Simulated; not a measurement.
# C4H10B: results and run times by method

C4H10B (SMILES B[C+](C)CC) has 15 atoms, and is taken here with a charge of +1 and with spin multiplicity 1. A run at the r²SCAN-D4/def2-SVP level (120 basis functions) took 1.1 s, on 2 threads of an Intel Xeon 6975P-C (Granite Rapids). Every run below took under ten seconds.

Neighbour distances: C–C 1.45 to 1.55 Å, B–C 1.51 Å, C–H 1.09 to 1.10 Å, B–H 1.17 Å. Single points, run with an electronic-structure code. Each one ran with 2 threads of an Intel Xeon 6975P-C (Granite Rapids).

| Method | Basis | Energy (hartree) | Wall time | Notes |
| --- | --- | --- | --- | --- |
| r²SCAN-D4 | def2-SVP (120 functions) | −182.70164 | 1.1 s | no search from other starts |
| HF | STO-3G (35 functions) | −179.57338 | 0.14 s |  |

No cost ratio is given, since the runs differ in settings.

The r²SCAN-D4/def2-SVP run was launched with `dft run input.yaml --threads 2 --pin off --max-ram 4350MiB --events-out events.jsonl --progress --plain --runs-dir runs`.

Each time is the wall time of a single run on a shared host, where other jobs can slow it. The program was a development build of December 2026, and later builds may differ in speed. Unless noted, its times include a search for a lower state from other starts. The results hold for the settings shown, and need not be converged.
